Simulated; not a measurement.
# What PBE and r²SCAN cost for YPb2

The system is a crystal of composition YPb2. A run at the r²SCAN level (6 atoms, 6×6×6 k mesh) took 36 s, on 1 thread of an Arm Neoverse V1. Every run below took under five minutes.

Cell: 6 atoms, space group P6/mmm, edges of 6.499, 6.499 and 5.252 Å, angles of 90°, 90° and 120°, 32.02 Å³ per atom. Single points with forces and stress, computed with an electronic-structure code. Settings: a 6×6×6 k mesh; no spin polarisation. Each one ran with 1 thread of an Arm Neoverse V1.

| Method | Basis | Gap (eV) | Pressure (GPa) | Wall time | Notes |
| --- | --- | --- | --- | --- | --- |
| PBE | PAW, 420 eV | none | 0.0 | 96 s | also bands on a path, DOS, Bader charges and populations |
| r²SCAN | PAW, 500 eV | none | −0.9 | 36 s |  |

No cost ratio is given, since the runs differ in settings.

The r²SCAN run was launched with `dft run input.yaml --threads 1 --pin off --max-ram 2560MiB --backend cpu --events-out ev --progress --plain --runs-dir out`.

Times are wall-clock times, each measured once on a shared host, where other jobs can slow it. The times of the program are those of a development build of December 2026. The results hold for the settings shown, and need not be converged.
